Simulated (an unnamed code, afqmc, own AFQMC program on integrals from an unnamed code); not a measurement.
# The cost of calculations on AlSiH

AlSiH has 3 atoms, and is taken here as neutral and with spin multiplicity 1. A run at the CCSDTQ/cc-pVDZ level (41 basis functions) needed 6.5 s in the unnamed code, on one NVIDIA H100 GPU and 1 thread of an AMD EPYC 7R13 (Zen 3).

Neighbour distances: Al–Si 2.65 Å, Si–H 1.54 Å. The geometry need not be a minimum. Single points, run with the unnamed code.

| Method | Basis | Energy (hartree) | Correlation energy (hartree) | Wall time | Hardware | Notes |
| --- | --- | --- | --- | --- | --- | --- |
| PBE | cc-pVTZ (82 functions) | −532.15445 | – | 10 s | 1 thread, AMD EPYC 9R45 (Zen 5) | unrestricted |
| r²SCAN | cc-pVTZ (82 functions) | −532.38196 | – | 18 s | 1 thread, AMD EPYC 9R45 (Zen 5) | unrestricted |
| HF | cc-pVTZ (82 functions) | −531.37059 | – | 3.6 s | 1 thread, AMD EPYC 9R45 (Zen 5) | unrestricted |
| B3LYP | cc-pVTZ (82 functions) | −532.48040 | – | 8.0 s | 1 thread, AMD EPYC 9R45 (Zen 5) | unrestricted |
| PBE0 | cc-pVTZ (82 functions) | −532.20113 | – | 8.0 s | 1 thread, AMD EPYC 9R45 (Zen 5) | unrestricted |
| ωB97M-V | cc-pVTZ (82 functions) | −532.39406 | – | 26 s | 1 thread, AMD EPYC 9R45 (Zen 5) | unrestricted |
| PBE-QIDH | cc-pVTZ (82 functions) | −532.01412 | – | 6.5 s | 1 thread, AMD EPYC 9R45 (Zen 5) | 10 frozen orbitals; unrestricted |
| MP2 | 6-31++G** (52 functions) | −531.38861 | −0.13600 | 0.81 s | 1 thread, Intel Xeon at 2.6 GHz | 10 frozen orbitals; unrestricted; no search from other starts |
| RPA@PBE | cc-pVTZ (82 functions) | −531.66057 | −0.31578 | 12 s | 1 thread, AMD EPYC 9R45 (Zen 5) | 10 frozen orbitals; unrestricted |
| SC-NEVPT2(6,5) | def2-mTZVP (47 functions) | −531.42476 | – | 7.0 s | 1 thread, Intel Xeon at 2.6 GHz | frozen core |
| CCSD(T) | cc-pVDZ (41 functions) | −531.48090 | −0.19492 | 1.5 s | 1 thread, Arm Neoverse V1 | 10 frozen orbitals; unrestricted; no search from other starts |
| CCSDT | 6-31G (28 functions) | −531.36051 | −0.09753 | 1.5 s | 1 thread, AMD EPYC 9R45 (Zen 5) | 10 frozen orbitals; also forces |
| CCSDT(Q) | cc-pVTZ (82 functions) | −531.54252 | −0.19923 | 22 s | 1 thread, AMD EPYC 9R45 (Zen 5) | 10 frozen orbitals |
| CCSDTQ | cc-pVDZ (41 functions) | −531.49709 | −0.17008 | 6.5 s | 1 × NVIDIA H100 + 1 thread, AMD EPYC 7R13 (Zen 3) | 10 frozen orbitals |
| full CI | STO-3G (19 functions) | −525.08518 | – | 0.21 s | 1 thread, AMD EPYC 9R45 (Zen 5) | 10 frozen orbitals |

No ratio to PBE/cc-pVTZ is drawn for the higher levels, because of different hardware or settings or searches for a lower state. ⟨S²⟩ of the unrestricted determinant reaches 1.16, against 0.00 for a pure spin state.

The geometry is the same as above. Single point, computed with afqmc (an in-house AFQMC program). Settings: cc-pVTZ (82 functions); 8 correlated electrons; integrals made beforehand. AFQMC/HF (phaseless, with the HF trial state; statistical error 0.84 millihartree) result: energy −531.54060 hartree.

The CCSDTQ/cc-pVDZ run was launched with `dft run in.yaml --threads 1 --pin off --events-out ev --progress --plain --max-ram 24576MiB --backend cuda --devices 0, --max-vram 18GiB`.

Times are wall-clock times, each measured once on a host shared with other jobs, which makes it rough. Other jobs may have used the GPU too. The unnamed code was a development build of December 2026, and later builds may differ in speed. Unless noted, its times include a search for a lower state from other starts. The results hold for the settings shown, and need not be converged.
